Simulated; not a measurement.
# The cost of calculations on CH3F3SeZr

CH3F3SeZr has 9 atoms, and is taken here with a charge of +1 and with spin multiplicity 2. A run at the r²SCANh/def2-TZVPD level (281 basis functions) finished in 36 s, on 4 threads of an Arm Neoverse V1. Every run below took under a minute.

Neighbour distances include: Zr–Se 2.55 Å, Zr–F 1.89 to 1.90 Å, Zr–C 3.11 Å, C–Se 1.98 Å. Single point with forces, run with an electronic-structure code. Settings: def2-TZVPD (281 functions); unrestricted; core potential. r²SCANh took 36 s on 4 threads of an Arm Neoverse V1. Result: energy −2788.00219 hartree.

Another geometry was used too. Neighbour distances include: Zr–Se 2.44 Å, Zr–F 1.85 to 1.93 Å, Zr–C 3.10 Å, C–Se 1.91 Å. The geometry need not be a minimum. Single point, computed with an electronic-structure code. Settings: def2-mTZVP (154 functions); restricted open-shell; core potential. PBE-D3(BJ)-ATM took 9.5 s on 4 threads of an Arm Neoverse V1. Result: energy −2787.43501 hartree.

The r²SCANh/def2-TZVPD run was launched with `dft run in.yaml --threads 4 --pin off --events-out ev --progress --plain --max-ram 11315MiB`.

Times are wall-clock times, each measured once on a host shared with other jobs, which makes it rough. The program was a development build of December 2026, and later builds may differ in speed. Unless noted, its times include a search for a lower state from other starts. The results hold for the settings shown, and need not be converged.
